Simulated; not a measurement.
# C3H9NbS4 at 3 levels of theory: results, times and hardware

C3H9NbS4 has 17 atoms, and is taken here as neutral and with spin multiplicity 3, which need not be its ground state. A run at the PBE0-D4/def2-TZVP level (335 basis functions) took 71 s, on 4 threads of an Arm Neoverse V2. Every run below took under five minutes.

Neighbour distances: Nb–S 2.16 to 2.35 Å, C–S 1.84 Å, C–H 1.10 Å. Single points, computed with an electronic-structure code. Settings: def2-TZVP (335 functions); unrestricted; no search from other starts; core potential. Hardware for each run: 4 threads of an Arm Neoverse V2.

| Method | Energy (hartree) | Wall time | Notes |
| --- | --- | --- | --- |
| PBE-D4 | −1768.87463 | 36 s | started from an earlier run |
| r²SCAN-D4 | −1769.53165 | 86 s | started from an earlier run |
| PBE0-D4 | −1768.96353 | 71 s |  |

No ratio to PBE-D4 is drawn for r²SCAN-D4 or PBE0-D4, because of different settings or a start from an earlier run.

The PBE0-D4 run was launched with `dft run in.yaml --threads 4 --pin off --events-out ev --progress --plain --max-ram 4787MiB`.

Times are wall-clock times, each measured once on a host shared with other jobs, which makes it rough. The program was a development build of December 2026, and later builds may differ in speed. The results hold for the settings shown, and need not be converged.
